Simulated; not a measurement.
# Timings for Mg6Si: PBE, RPA@PBE and more

Mg6Si has 7 atoms, and is taken here with a charge of −1 and with spin multiplicity 2. A run at the RPA@PBE/def2-TZVPD level (253 basis functions) needed 26 s, on 4 threads of an Arm Neoverse V1, building on an earlier run. Every run below took under five minutes.

Neighbour distances: Mg–Si 2.68 to 2.73 Å, Mg–Mg 2.94 to 3.43 Å. Single points, computed with an electronic-structure code. Settings: def2-TZVPD (253 functions); unrestricted; no search from other starts; started from an earlier run. Hardware for each run: 4 threads of an Arm Neoverse V1.

| Method | Energy (hartree) | Correlation energy (hartree) | Wall time | Notes |
| --- | --- | --- | --- | --- |
| PBE-D4 | −1489.15388 | – | 15 s | also forces |
| r²SCAN-D4 | −1489.82222 | – | 74 s |  |
| B3LYP-D4 | −1490.14329 | – | 91 s |  |
| HSE06-D4 | −1489.23731 | – | 40 s |  |
| PBE0-D4 | −1489.27343 | – | 39 s |  |
| MP2 | −1487.86250 | −1.29074 | 26 s | 11 frozen orbitals |
| RPA@PBE | −1488.59358 | −2.09328 | 26 s | 11 frozen orbitals |

No ratio to PBE-D4 is drawn for the higher levels, since the runs differ in settings. ⟨S²⟩ of the unrestricted determinant reaches 2.42, against 0.75 for a pure spin state.

The RPA@PBE run was launched with `dft run in.yaml --threads 4 --pin off --events-out ev --progress --plain --max-ram 4787MiB`.

Each time is the wall time of a single run on a host shared with other jobs, which makes it rough. The times of the program are those of a development build of December 2026. Results belong to these settings; their convergence is not shown here.
